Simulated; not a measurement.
# GeSiH2OF: results and run times by method

GeSiH2OF has 6 atoms, and is taken here as neutral and with spin multiplicity 2. A run at the r²SCAN-D4/def2-SVP level (88 basis functions) took 5.4 s, on 2 threads of an Intel Xeon at 2.5 GHz (Skylake/Cascade Lake).

Neighbour distances: Ge–F 1.87 Å, Ge–O 1.77 Å, Si–O 1.59 Å. No bond of normal length joins GeSiOF, H and H, which come within 0.80 Å. Single points, computed with an electronic-structure code. Settings: unrestricted. Each run used 2 threads of an Intel Xeon at 2.5 GHz (Skylake/Cascade Lake).

| Method | Basis | Energy (hartree) | Wall time | Notes |
| --- | --- | --- | --- | --- |
| r²SCAN-D4 | def2-SVP (88 functions) | −2542.15432 | 5.4 s | no search from other starts |
| HF | STO-3G (39 functions) | −2510.29592 | 4.2 s |  |

No ratio is drawn from the two times, since the runs differ in settings.

The r²SCAN-D4/def2-SVP run was launched with `dft run input.yaml --threads 2 --pin off --max-ram 4350MiB --events-out events.jsonl --progress --plain --runs-dir runs`.

Each time is the wall time of a single run on a host shared with other jobs, which makes it rough. The program was a development build of December 2026, and later builds may differ in speed. Unless noted, its times include a search for a lower state from other starts. Results belong to these settings; their convergence is not shown here.
